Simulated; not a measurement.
# LiAlClF: results and run times by method

LiAlClF (SMILES [Li][Al]([F])[Cl]) has 4 atoms, and is taken here as neutral and with spin multiplicity 1. A run at the CCSD(T)/def2-TZVPP level (134 basis functions) needed 3.5 s, on 2 threads of an AMD EPYC 9R45 (Zen 5). Every run below took under ten seconds.

Neighbour distances: Al–Cl 2.15 Å, Al–F 1.67 Å, Li–Al 2.59 Å. Single points, computed with an electronic-structure code. Settings: def2-TZVPP (134 functions). Hardware for each run: 2 threads of an AMD EPYC 9R45 (Zen 5).

| Method | Energy (hartree) | Correlation energy (hartree) | HOMO–LUMO gap (eV) | Wall time | Notes |
| --- | --- | --- | --- | --- | --- |
| PBE-D4 | −809.76770 | – | – | 0.50 s |  |
| r²SCAN-D4 | −810.10487 | – | – | 0.90 s |  |
| B3LYP-D4 | −810.25676 | – | – | 0.65 s |  |
| PBE0-D4 | −809.82977 | – | 4.25 | 0.60 s |  |
| ωB97M-V | −810.14219 | – | – | 1.9 s |  |
| CCSD(T) | −809.12045 | −0.59351 | – | 3.5 s | 11 frozen orbitals |

With matching settings and hardware, CCSD(T) took about 1.9 times as long as ωB97M-V.

The CCSD(T) run was launched with `dft run in.yaml --threads 2 --pin off --events-out ev --progress --plain --max-ram 4352MiB`.

Times are wall-clock times, each measured once on a host shared with other jobs, which makes it rough. The program was a development build of December 2026, and later builds may differ in speed. Unless noted, its times include a search for a lower state from other starts. The results hold for the settings shown, and need not be converged.
